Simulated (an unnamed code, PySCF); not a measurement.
# C2H8O4Si2 at 4 levels of theory: results, times and hardware

C2H8O4Si2 (SMILES O[SiH2]O[SiH]1OCCO1) has 16 atoms, and is taken here as neutral and with spin multiplicity 1. A run at the CCSD(T)/def2-SVP level (160 basis functions) took 54 s in the unnamed code, on 4 threads of an Arm Neoverse V1.

Neighbour distances include: Si–O 1.64 to 1.67 Å, C–O 1.43 Å, C–C 1.55 Å, Si–H 1.47 to 1.49 Å. Single points, run with the unnamed code. Each one ran with 4 threads of an Arm Neoverse V1.
- MP2 (def2-TZVPP, 382 functions; 16 frozen orbitals): 12 s; energy −959.65180 hartree, correlation energy −1.50727 hartree
- CCSD(T) (def2-SVP, 160 functions; 16 frozen orbitals): 54 s; energy −958.72736 hartree, correlation energy −1.27809 hartree

No ratio is drawn from the two times, since the runs differ in settings.

Another geometry was used too. Neighbour distances include: Si–O 1.60 to 1.64 Å, C–O 1.39 to 1.40 Å, C–C 1.54 Å, Si–H 1.45 to 1.46 Å. NMR calculation with field gradients, run with PySCF 2.14.0 (with in-house routines). Settings: pcSseg-1 (190 functions); density fitting; PBE0. Result: mean C shielding 122.4 ppm, mean H shielding 27.51 ppm, HOMO–LUMO gap 9.03 eV.

Another geometry was used too. Neighbour distances include: Si–O 1.60 to 1.63 Å, C–O 1.40 Å, C–C 1.55 Å, Si–H 1.45 to 1.46 Å. Single point, computed with the unnamed code. Settings: def2-SVP (160 functions); no search from other starts. r²SCAN-D4 took 2.1 s on 4 threads of an Arm Neoverse V1. Result: energy −960.37437 hartree.

The CCSD(T)/def2-SVP run was launched with `dft run input.yaml --threads 4 --pin off --max-ram 7830MiB --events-out events.jsonl --progress --plain --runs-dir runs`.

Times are wall-clock times, each measured once on a host shared with other jobs, which makes it rough. The unnamed code was a development build of December 2026, and later builds may differ in speed. Unless noted, its times include a search for a lower state from other starts. Results belong to these settings; their convergence is not shown here.
